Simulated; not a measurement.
CH2FSe: results and run times by method

CH2FSe (SMILES FC=[SeH+]) has 5 atoms, and is taken here with a charge of +1 and with spin multiplicity 3, which need not be its ground state. A run at the PBE0/def2-TZVPD level (152 basis functions) took 2.8 s, on 1 thread of an AMD EPYC 9R45 (Zen 5). Every run below took under ten seconds.

Neighbour distances: C–Se 1.79 Å, C–F 1.26 Å, Se–H 1.48 Å, C–H 1.10 Å. Single point, computed with an electronic-structure code. Settings: def2-TZVPD (152 functions); unrestricted. PBE0 took 2.8 s on 1 thread of an AMD EPYC 9R45 (Zen 5). Result: energy −2539.87639 hartree.

Another geometry was used too. Neighbour distances: C–Se 1.77 Å, C–F 1.29 Å, Se–H 1.46 Å, C–H 1.09 Å. Single point, computed with an electronic-structure code. Settings: def2-SVP (70 functions); unrestricted; no search from other starts. r²SCAN-D4 took 1.0 s on 1 thread of an AMD EPYC 9R45 (Zen 5). Result: energy −2539.76524 hartree.

The PBE0/def2-TZVPD run was launched with:
    dft run input.yaml --threads 1 --pin off --max-ram 2610MiB --events-out events.jsonl --progress --plain --runs-dir runs

Each time is the wall time of a single run on a host shared with other jobs, which makes it rough. The times of the program are those of a development build of December 2026. Unless noted, its times include a search for a lower state from other starts. The results hold for the settings shown, and need not be converged.
